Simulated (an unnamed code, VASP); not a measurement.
What r²SCAN cost for Li2SnF6

The system is a crystal of composition Li2SnF6. A relaxation of cell and atoms at the r²SCAN+rVV10 level (9 atoms, 6×6×6 k mesh) finished in 2.4 h in VASP, with 1 MPI rank on an AMD EPYC (Zen 5).

Starting cell: 9 atoms, space group P-62m, edges of 5.386, 5.386 and 3.505 Å, angles of 90°, 90° and 120°, 9.78 Å³ per atom. Relaxation of cell and atoms, run with VASP 6.6.1. Settings: plane waves to 830 eV with PAW (F, Li_sv, Sn_d); a 6×6×6 k mesh; no spin polarisation. r²SCAN+rVV10 took 2.4 h with 1 MPI rank on an AMD EPYC (Zen 5). Result: relaxed volume 9.50 Å³/atom, gap 4.38 eV.

The time of r²SCAN+rVV10 includes a first relaxation with PBE, which took 20 min.

Starting cell: 9 atoms, space group P-62m, edges of 5.852, 5.852 and 3.194 Å, angles of 90°, 90° and 120°, 10.53 Å³ per atom. Relaxation of cell and atoms, run with the unnamed code. Settings: plane waves to 420 eV with PAW; a 6×6×6 k mesh; no spin polarisation. PBEsol result: relaxed volume 9.78 Å³/atom, gap 3.52 eV.

Each step of the r²SCAN+rVV10 run was launched with:
    mpirun -np 1 vasp_std > vasp.out

Times are wall-clock times, each measured once on a host shared with other jobs, which makes it rough. The unnamed code was a development build of December 2026. Gaps are read on the k mesh, which can miss the band edges. Results belong to these settings; their convergence is not shown here.
